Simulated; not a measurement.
The cost of calculations on Si2H3OCl3

Si2H3OCl3 (SMILES O[SiH](Cl)[SiH](Cl)Cl) has 9 atoms, and is taken here as neutral and with spin multiplicity 1. A run at the CCSD(T)/def2-TZVPP level (283 basis functions) finished in 6.5 s, on one NVIDIA H100 GPU and 2 threads of an AMD EPYC 7R13 (Zen 3).

Neighbour distances include: Si–Cl 2.04 to 2.06 Å, Si–Si 2.35 Å, Si–O 1.64 Å, Si–H 1.48 Å. Single points, computed with an electronic-structure code. Each one ran with one NVIDIA H100 GPU and 2 threads of an AMD EPYC 7R13 (Zen 3).

Method     Basis                       Energy (hartree)  Correlation energy (hartree)  HOMO–LUMO gap (eV)  Dipole (D)  Wall time  Notes
PBE-D4     def2-TZVPP (283 functions)  −2035.98945       –                             5.06                1.24        3.0 s      also forces
r²SCAN-D4  def2-TZVPP (283 functions)  −2036.74904       –                             5.62                1.30        3.2 s      also forces
B3LYP-D4   def2-TZVPP (283 functions)  −2037.02229       –                             6.78                1.30        3.9 s      also forces
PBE0-D4    def2-TZVPP (283 functions)  −2036.15675       –                             7.13                –           3.1 s
ωB97X-V    def2-TZVPP (283 functions)  −2036.60128       –                             11.47               –           4.7 s
B2PLYP     def2-TZVPP (283 functions)  −2036.24412       –                             –                   –           4.2 s      26 frozen orbitals
MP2        def2-QZVPP (497 functions)  −2034.48280       −1.13622                      –                   –           5.5 s      26 frozen orbitals
CCSD(T)    def2-TZVPP (283 functions)  −2034.43654       −1.14994                      –                   –           6.5 s      26 frozen orbitals

No ratio to PBE-D4/def2-TZVPP is drawn for the higher levels, because of different settings or a GPU on a shared host.

The CCSD(T)/def2-TZVPP run was launched with:
    dft run in.yaml --threads 2 --pin off --events-out ev --progress --plain --max-ram 22528MiB --backend cuda --devices 0, --max-vram 18GiB

Each time is the wall time of a single run on a shared host, where other jobs can slow it. Other jobs may have used the GPU too. The program was a development build of December 2026, and later builds may differ in speed. Unless noted, its times include a search for a lower state from other starts. The results hold for the settings shown, and need not be converged.
